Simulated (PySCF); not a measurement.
# What PBE and PBE0 cost for HBrCl

HBrCl (SMILES [ClH+]Br) has 3 atoms, and is taken here with a charge of +1 and with spin multiplicity 1. A run at the PBE0-D3(BJ)/aug-cc-pVQZ level (223 basis functions) needed 3.3 s in PySCF, on 1 thread of an Intel Xeon Platinum 8581C (Emerald Rapids).

Neighbour distances: Br–Cl 2.22 Å, Cl–H 1.32 Å. Single points, computed with PySCF 2.14.0 (with in-house routines). Settings: density fitting. Each one ran with 1 thread of an Intel Xeon Platinum 8581C (Emerald Rapids).

| Method | Basis | Energy (hartree) | HOMO–LUMO gap (eV) | Wall time |
| --- | --- | --- | --- | --- |
| OPBE | def2-TZVP (91 functions) | −3035.30405 | 1.85 | 1.9 s |
| PBE-D3(BJ) | def2-TZVP (91 functions) | −3034.00637 | 1.76 | 1.9 s |
| r²SCAN-D3(BJ) | def2-TZVP (91 functions) | −3034.52421 | 2.12 | 2.6 s |
| HF | def2-TZVP (91 functions) | −3032.12484 | 11.44 | 0.30 s |
| B3LYP-D3(BJ) | def2-TZVP (91 functions) | −3034.62064 | 3.63 | 0.83 s |
| HSE06 | def2-TZVP (91 functions) | −3034.12354 | 3.35 | 2.1 s |
| PBE0-D3(BJ) | def2-TZVP (91 functions) | −3034.12480 | 4.16 | 0.80 s |
| PBE0-D3(BJ) | aug-cc-pVQZ (223 functions) | −3034.18688 | 4.18 | 3.3 s |

No ratio to PBE-D3(BJ)/def2-TZVP is drawn for the higher levels, because of different settings or a very short run.

Each time is the wall time of a single run on a shared host, where other jobs can slow it. The results hold for the settings shown, and need not be converged.
